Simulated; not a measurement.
# What PBE and B2PLYP cost for Al2B

Al2B has 3 atoms, and is taken here as neutral and with spin multiplicity 4, which need not be its ground state. A run at the B2PLYP/def2-QZVPP level (197 basis functions) needed 55 s, on 1 thread of an Arm Neoverse V1.

Neighbour distances: Al–Al 2.73 Å, Al–B 2.01 Å. Single points, computed with an electronic-structure code. Settings: def2-QZVPP (197 functions); unrestricted. Hardware for each run: 1 thread of an Arm Neoverse V1.

| Method | Energy (hartree) | Wall time | Notes |
| --- | --- | --- | --- |
| BLYP | −509.54647 | 42 s |  |
| PBE | −509.23272 | 48 s |  |
| B97M-V | −509.43041 | 2.3 min |  |
| r²SCAN | −509.46320 | 1.8 min |  |
| HF | −508.37861 | 66 s |  |
| B3LYP | −509.57813 | 17 s |  |
| PBE0 | −509.27105 | 19 s |  |
| ωB97M-V | −509.48499 | 47 s |  |
| B2PLYP | −509.27104 | 55 s | 11 frozen orbitals |

No ratio to PBE is drawn for the higher levels, because of searches for a lower state. ⟨S²⟩ of the unrestricted determinant reaches 4.11, against 3.75 for a pure spin state.

The B2PLYP run was launched with `dft run in.yaml --threads 1 --pin off --events-out ev --progress --plain --max-ram 2393MiB`.

Times are wall-clock times, each measured once on a host shared with other jobs, which makes it rough. The times of the program are those of a development build of December 2026. Unless noted, its times include a search for a lower state from other starts. Results belong to these settings; their convergence is not shown here.
